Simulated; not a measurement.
# How long does CCSD(T) take for C2H4NSi?

C2H4NSi has 8 atoms, and is taken here with a charge of +1 and with spin multiplicity 1. A run at the CCSD(T)/def2-TZVPP level (191 basis functions) needed 56 s, on 2 threads of an Intel Xeon Platinum 8259CL (Cascade Lake). Every run below took under a minute.

Neighbour distances include: Si–N 1.64 Å, Si–C 1.75 Å, C–C 1.21 Å, Si–H 1.46 Å. Single points, computed with an electronic-structure code. Settings: def2-TZVPP (191 functions). Each run used 2 threads of an Intel Xeon Platinum 8259CL (Cascade Lake).
- PBE-D4: 3.5 s; energy −422.29583 hartree
- r²SCAN-D4: 5.5 s; energy −422.50609 hartree
- B3LYP-D4: 5.5 s; energy −422.64524 hartree
- PBE0-D4: 4.8 s; energy −422.32795 hartree, HOMO–LUMO gap 6.21 eV
- ωB97M-V: 12 s; energy −422.54019 hartree
- CCSD(T) (8 frozen orbitals): 56 s; energy −421.88807 hartree, correlation energy −0.65721 hartree

With matching settings and hardware, r²SCAN-D4 took about 1.6 times as long as PBE-D4, ωB97M-V about 3.5 times and CCSD(T) about 16 times.

The CCSD(T) run was launched with `dft run in.yaml --threads 2 --pin off --events-out ev --progress --plain --max-ram 4352MiB`.

Times are wall-clock times, each measured once on a shared host, where other jobs can slow it. The times of the program are those of a development build of December 2026. Unless noted, its times include a search for a lower state from other starts. Results belong to these settings; their convergence is not shown here.
